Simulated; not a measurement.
# What r²SCAN and CCSD(T) cost for C4H8OSSe

C4H8OSSe (SMILES CC[Se]C(=S)OC) has 15 atoms, and is taken here as neutral and with spin multiplicity 1. A run at the CCSD(T)/def2-SVP level (160 basis functions) took 66 s, on 4 threads of an Arm Neoverse V1. Every run below took under five minutes.

Neighbour distances include: C–Se 1.91 to 1.97 Å, C–S 1.64 Å, C–O 1.33 to 1.43 Å, C–C 1.52 Å. Single points, run with an electronic-structure code. Each one ran with 4 threads of an Arm Neoverse V1.
- MP2 (def2-TZVPP, 357 functions; 19 frozen orbitals): 13 s; energy −3029.81170 hartree, correlation energy −1.36851 hartree
- CCSD(T) (def2-SVP, 160 functions; 19 frozen orbitals): 66 s; energy −3028.95082 hartree, correlation energy −1.20897 hartree

No cost ratio is given, since the runs differ in settings.

Another geometry was used too. Neighbour distances include: C–Se 1.93 to 1.96 Å, C–S 1.63 Å, C–O 1.32 to 1.41 Å, C–C 1.51 Å. Single point, run with an electronic-structure code. Settings: def2-SVP (160 functions); no search from other starts. r²SCAN-D4 took 2.5 s on 4 threads of an Arm Neoverse V1. Result: energy −3031.44019 hartree.

The CCSD(T)/def2-SVP run was launched with `dft run input.yaml --threads 4 --pin off --max-ram 7830MiB --events-out events.jsonl --progress --plain --runs-dir runs`.

Each time is the wall time of a single run on a host shared with other jobs, which makes it rough. The times of the program are those of a development build of December 2026. Unless noted, its times include a search for a lower state from other starts. The results hold for the settings shown, and need not be converged.
